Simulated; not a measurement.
# Timings for CaIr2Ge2: PBE and r²SCAN

The system is a crystal of composition CaIr2Ge2. A relaxation of cell and atoms at the r²SCAN level (5 atoms, 12×12×12 k mesh) finished in 6.4 min, on 1 thread of an Arm Neoverse V1. Every run below took under ten minutes.

Starting cell: 5 atoms, space group I4/mmm, edges of 6.012 Å, angles of 139.2°, 139.2° and 59°, 18.35 Å³ per atom. Relaxations of cell and atoms, run with an electronic-structure code. Settings: a 12×12×12 k mesh; no spin polarisation.

| Method | Basis | Relaxed volume (Å³/atom) | Gap (eV) | Wall time | Hardware |
| --- | --- | --- | --- | --- | --- |
| PBE | PAW, 420 eV | 18.36 | none | 91 s | 1 thread, Arm Neoverse V2 |
| r²SCAN | PAW, 500 eV | 17.93 | none | 6.4 min | 1 thread, Arm Neoverse V1 |

No cost ratio is given, since the runs differ in hardware and settings.

The r²SCAN run was launched with `dft run input.yaml --threads 1 --pin off --max-ram 2560MiB --backend cpu --events-out ev --progress --plain --runs-dir out`.

Times are wall-clock times, each measured once on a host shared with other jobs, which makes it rough. The program was a development build of December 2026, and later builds may differ in speed. The results hold for the settings shown, and need not be converged.
